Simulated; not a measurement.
The cost of calculations on C3H6

C3H6 has 9 atoms, and is taken here with a charge of +1 and with spin multiplicity 2. A run at the MP2/def2-QZVPP level (348 basis functions) took 20 s, on 4 threads of an Intel Xeon at 2.5 GHz (Skylake/Cascade Lake). Every run below took under a minute.

Neighbour distances: C–C 1.47 to 1.83 Å, C–H 1.08 to 1.09 Å. Single points, run with an electronic-structure code. Settings: unrestricted. Hardware for each run: 4 threads of an Intel Xeon at 2.5 GHz (Skylake/Cascade Lake).

Method     Basis                       Energy (hartree)  Correlation energy (hartree)  Wall time  Notes
LDA        def2-TZVPP                  −116.43844        –                             1.4 s
PBE-D4     def2-TZVPP                  −117.41486        –                             2.7 s
r²SCAN-D4  def2-TZVPP                  −117.50895        –                             4.9 s
B3LYP-D4   def2-TZVPP                  −117.59258        –                             3.7 s
PBE0-D4    def2-SVP (72 functions)     −117.30446        –                             1.4 s
ωB97M-V    def2-TZVPP                  −117.50846        –                             9.1 s
B2PLYP     def2-TZVPP                  −117.46384        –                             5.7 s      3 frozen orbitals
MP2        def2-QZVPP (348 functions)  −117.28720        −0.48759                      20 s       3 frozen orbitals
CCSD(T)    def2-TZVPP                  −117.31140        −0.51738                      36 s       3 frozen orbitals

No ratio to PBE-D4/def2-TZVPP is drawn for the higher levels, because of different settings or searches for a lower state.

The MP2/def2-QZVPP run was launched with:
    dft run input.yaml --threads 4 --pin off --max-ram 10240MiB --backend cpu --events-out ev --progress --plain --runs-dir out

Each time is the wall time of a single run on a host shared with other jobs, which makes it rough. The times of the program are those of a development build of December 2026. Unless noted, its times include a search for a lower state from other starts. Results belong to these settings; their convergence is not shown here.
